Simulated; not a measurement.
# Timings for C5H6N2Si: r²SCAN, CCSD(T) and more

C5H6N2Si (SMILES N#Cc1[nH]ccc1[SiH3]) has 14 atoms, and is taken here as neutral and with spin multiplicity 1. A run at the CCSD(T)/def2-SVP level (146 basis functions) finished in 80 s, on 2 threads of an Intel Xeon at 2.5 GHz (Skylake/Cascade Lake). Every run below took under five minutes.

Neighbour distances include: Si–C 1.87 Å, C–N 1.16 to 1.38 Å, C–C 1.39 to 1.43 Å, Si–H 1.49 Å. Single points, run with an electronic-structure code. Each one ran with 2 threads of an Intel Xeon at 2.5 GHz (Skylake/Cascade Lake).
- MP2 (def2-TZVPP, 343 functions; 12 frozen orbitals): 44 s; energy −592.06020 hartree, correlation energy −1.29703 hartree
- CCSD(T) (def2-SVP, 146 functions; 12 frozen orbitals): 80 s; energy −591.48053 hartree, correlation energy −1.15603 hartree

No cost ratio is given, since the runs differ in settings.

Another geometry was used too. Neighbour distances include: Si–C 1.87 Å, C–N 1.15 to 1.37 Å, C–C 1.37 to 1.41 Å, Si–H 1.46 Å. Single point, run with an electronic-structure code. Settings: def2-SVP (146 functions); no search from other starts. r²SCAN-D4 took 6.9 s on 2 threads of an Intel Xeon at 2.5 GHz (Skylake/Cascade Lake). Result: energy −592.59969 hartree, HOMO–LUMO gap 4.39 eV.

The CCSD(T)/def2-SVP run was launched with `dft run input.yaml --threads 2 --pin off --max-ram 5220MiB --events-out events.jsonl --progress --plain --runs-dir runs`.

Each time is the wall time of a single run on a host shared with other jobs, which makes it rough. The times of the program are those of a development build of December 2026. Unless noted, its times include a search for a lower state from other starts. The results hold for the settings shown, and need not be converged.
